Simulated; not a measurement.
# CH6BNOSSi at 11 levels of theory: results, times and hardware

CH6BNOSSi has 12 atoms, and is taken here as neutral and with spin multiplicity 1. A run at the CCSD(T)/def2-TZVPP level (292 basis functions) needed 6.3 min, on 4 threads of an Arm Neoverse V2. Every run below took under ten minutes.

Neighbour distances include: Si–S 2.12 Å, Si–O 1.70 Å, Si–N 1.69 Å, Si–C 1.86 Å. Single points, run with an electronic-structure code. Each one ran with 4 threads of an Arm Neoverse V2.

| Method | Basis | Energy (hartree) | Correlation energy (hartree) | HOMO–LUMO gap (eV) | Dipole (D) | Wall time | Notes |
| --- | --- | --- | --- | --- | --- | --- | --- |
| LDA | def2-TZVPP (292 functions) | −880.31510 | – | 4.84 | – | 1.9 s |  |
| BLYP-D4 | def2-TZVPP (292 functions) | −884.43415 | – | 4.96 | – | 3.5 s |  |
| B97M-V | def2-TZVPP (292 functions) | −884.29583 | – | 5.64 | – | 13 s |  |
| r²SCAN-D4 | def2-TZVPP (292 functions) | −884.33035 | – | 5.60 | 2.25 | 7.5 s | also forces |
| CAM-B3LYP-D4 | def2-TZVPP (292 functions) | −884.42567 | – | 9.71 | – | 6.0 s |  |
| HSE06-D4 | def2-TZVPP (292 functions) | −883.98315 | – | 6.48 | – | 6.0 s |  |
| PBE0-D4 | def2-TZVPP (292 functions) | −884.00801 | – | 7.26 | – | 5.0 s |  |
| PBE-QIDH | def2-TZVPP (292 functions) | −883.80393 | – | – | – | 9.5 s | 14 frozen orbitals |
| MP2 | def2-QZVPP (548 functions) | −883.19455 | −1.07947 | – | – | 38 s | 14 frozen orbitals |
| RPA@PBE | def2-TZVPP (292 functions) | −883.65079 | −1.63534 | – | – | 9.0 s | 14 frozen orbitals |
| CCSD(T) | def2-TZVPP (292 functions) | −883.17834 | −1.09319 | – | – | 6.3 min | 14 frozen orbitals |

At the same numerical settings on the same kind of machine, PBE-QIDH/def2-TZVPP took about 4.9 times as long as LDA/def2-TZVPP, RPA@PBE/def2-TZVPP about 4.6 times and CCSD(T)/def2-TZVPP about 190 times. No ratio to LDA/def2-TZVPP is drawn for r²SCAN-D4/def2-TZVPP or MP2/def2-QZVPP, since the runs differ in settings.

The CCSD(T)/def2-TZVPP run was launched with `dft run in.yaml --threads 4 --pin off --events-out ev --progress --plain --max-ram 10444MiB`.

Each time is the wall time of a single run on a host shared with other jobs, which makes it rough. The times of the program are those of a development build of December 2026. Unless noted, its times include a search for a lower state from other starts. The results hold for the settings shown, and need not be converged.
